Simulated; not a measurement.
# What HF and B3LYP cost for C2H3AlClFO

C2H3AlClFO has 9 atoms, and is taken here as neutral and with spin multiplicity 3, which need not be its ground state. A run at the B3LYP-D4/aug-cc-pVDZ level (173 basis functions) took 19 s, on 4 threads of an Intel Xeon 6975P-C (Granite Rapids). Every run below took under a minute.

Neighbour distances include: C–Cl 1.81 Å, Al–O 1.74 Å, Al–C 1.94 to 2.27 Å, C–F 1.36 Å. Single points, run with an electronic-structure code. Each one ran with 4 threads of an Intel Xeon 6975P-C (Granite Rapids).

| Method | Basis | Energy (hartree) | Dipole (D) | Wall time | Notes |
| --- | --- | --- | --- | --- | --- |
| HF | def2-SVPD (161 functions) | −952.62958 | – | 15 s | restricted open-shell |
| B3LYP-D4 | aug-cc-pVDZ (173 functions) | −955.63385 | 3.10 | 19 s | unrestricted; also forces |

No ratio is drawn from the two times, since the runs differ in settings.

The B3LYP-D4/aug-cc-pVDZ run was launched with `dft run in.yaml --threads 4 --pin off --events-out ev --progress --plain --max-ram 10444MiB`.

Times are wall-clock times, each measured once on a host shared with other jobs, which makes it rough. The program was a development build of December 2026, and later builds may differ in speed. Unless noted, its times include a search for a lower state from other starts. The results hold for the settings shown, and need not be converged.
